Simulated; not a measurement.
# C4H9ClGeO: results and run times by method

C4H9ClGeO (SMILES C=C[CH2][GeH]([Cl])[O]C) has 16 atoms, and is taken here as neutral and with spin multiplicity 1. A run at the CCSD(T)/def2-SVP level (165 basis functions) finished in 74 s, on 4 threads of an Arm Neoverse V1. Every run below took under five minutes.

Neighbour distances include: Ge–Cl 2.19 Å, Ge–O 1.79 Å, Ge–C 1.96 Å, C–O 1.42 Å. Single points, run with an electronic-structure code. Each run used 4 threads of an Arm Neoverse V1.

| Method | Basis | Energy (hartree) | Correlation energy (hartree) | Wall time | Notes |
| --- | --- | --- | --- | --- | --- |
| MP2 | def2-TZVPP (371 functions) | −2767.94172 | −1.35286 | 14 s | 19 frozen orbitals |
| CCSD(T) | def2-SVP (165 functions) | −2767.09492 | −1.19587 | 74 s | 19 frozen orbitals |

No cost ratio is given, since the runs differ in settings.

Another geometry was used too. Neighbour distances include: Ge–Cl 2.09 Å, Ge–O 1.77 Å, Ge–C 2.02 Å, C–O 1.41 Å. Single point, run with an electronic-structure code. Settings: def2-SVP (165 functions); no search from other starts. r²SCAN-D4 took 2.8 s on 4 threads of an Arm Neoverse V1. Result: energy −2769.54761 hartree.

The CCSD(T)/def2-SVP run was launched with `dft run input.yaml --threads 4 --pin off --max-ram 7830MiB --events-out events.jsonl --progress --plain --runs-dir runs`.

Times are wall-clock times, each measured once on a host shared with other jobs, which makes it rough. The times of the program are those of a development build of December 2026. Unless noted, its times include a search for a lower state from other starts. Results belong to these settings; their convergence is not shown here.
